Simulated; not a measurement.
# Rb7 at 8 levels of theory: results, times and hardware

Rb7 has 7 atoms, and is taken here with a charge of −1 and with spin multiplicity 1. A run at the RPA@PBE/def2-TZVPD level (231 basis functions) finished in 20 s, on 4 threads of an Arm Neoverse V1, building on an earlier run. Every run below took under a minute.

Neighbour distances: Rb–Rb 4.69 to 5.34 Å. Single points, computed with an electronic-structure code. Settings: def2-TZVPD (231 functions); no search from other starts; core potential; started from an earlier run. Hardware for each run: 4 threads of an Arm Neoverse V1.

| Method | Energy (hartree) | Correlation energy (hartree) | HOMO–LUMO gap (eV) | Wall time | Notes |
| --- | --- | --- | --- | --- | --- |
| PBE | −168.72785 | – | 0.55 | 9.5 s | also forces |
| B97M-V | −168.87804 | – | 0.49 | 45 s |  |
| r²SCAN | −168.80210 | – | 0.60 | 18 s |  |
| HF | −166.62533 | – | 2.61 | 3.8 s |  |
| PBE0 | −168.71322 | – | 1.13 | 12 s |  |
| r²SCANh | −168.76314 | – | 0.82 | 18 s |  |
| MP2 | −167.23300 | −0.60766 | – | 7.0 s | no frozen orbitals |
| RPA@PBE | −167.59403 | −0.99142 | – | 20 s | no frozen orbitals |

No ratio to PBE is drawn for the higher levels, since the runs differ in settings.

The RPA@PBE run was launched with `dft run in.yaml --threads 4 --pin off --events-out ev --progress --plain --max-ram 4787MiB`.

Times are wall-clock times, each measured once on a shared host, where other jobs can slow it. The times of the program are those of a development build of December 2026. The results hold for the settings shown, and need not be converged.
